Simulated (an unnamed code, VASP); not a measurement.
# What PBE and r²SCAN cost for PtF

The system is a crystal of composition PtF. A run at the r²SCAN level (4 atoms, 11×11×7 k mesh) took 7.5 min in VASP, with 1 MPI rank on an AMD EPYC 7R13 (Zen 3).

Starting cell: 4 atoms, space group P6_3/mmc, edges of 4.117, 4.117 and 3.851 Å, angles of 90°, 90° and 120°, 14.13 Å³ per atom. Relaxation of cell and atoms, run with the unnamed code. Settings: plane waves to 420 eV with PAW; a 6×6×4 k mesh; no spin polarisation; PBE. Result: relaxed volume 28.67 Å³/atom, no gap.

Another cell: 4 atoms, space group P6_3/mmc, edges of 3.407, 3.407 and 4.674 Å, angles of 90°, 90° and 120°, 11.74 Å³ per atom. Single point with forces and stress, computed with VASP 6.6.1. Settings: plane waves to 520 eV with PAW (F, Pt); an 11×11×7 k mesh; no spin polarisation. r²SCAN took 7.5 min with 1 MPI rank on an AMD EPYC 7R13 (Zen 3). Result: no gap, pressure 59.3 GPa.

The time of r²SCAN includes a first step with PBE, which took 86 s.

Each step of the r²SCAN run was launched with `mpirun -np 1 vasp_std > vasp.out`.

Each time is the wall time of a single run on a host shared with other jobs, which makes it rough. The unnamed code was a development build of December 2026. The results hold for the settings shown, and need not be converged.
